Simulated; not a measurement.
# The cost of calculations on Ru4Al3

The system is a crystal of composition Ru4Al3. A run at the r²SCAN level (7 atoms, 14×14×14 k mesh) needed 1.8 min, on 1 thread of an Arm Neoverse V2. Every run below took under five minutes.

Cell: 7 atoms, space group I4/mmm, edges of 10.956 Å, angles of 164.4°, 164.4° and 22.1°, 13.60 Å³ per atom. Single points with forces and stress, computed with an electronic-structure code. Settings: a 14×14×14 k mesh; no spin polarisation. Hardware for each run: 1 thread of an Arm Neoverse V2.

| Method | Basis | Gap (eV) | Pressure (GPa) | Largest force (eV/Å) | Wall time | Notes |
| --- | --- | --- | --- | --- | --- | --- |
| PBE | PAW, 420 eV | none | 0.0 | 0.002 | 3.8 min | also bands on a path, DOS, Bader charges, populations and fields on a grid |
| r²SCAN | PAW, 500 eV | none | −4.9 | 0.195 | 1.8 min |  |

No ratio is drawn from the two times, since the runs differ in settings.

The r²SCAN run was launched with `dft run input.yaml --threads 1 --pin off --max-ram 2560MiB --backend cpu --events-out ev --progress --plain --runs-dir out`.

Each time is the wall time of a single run on a shared host, where other jobs can slow it. The program was a development build of December 2026, and later builds may differ in speed. Results belong to these settings; their convergence is not shown here.
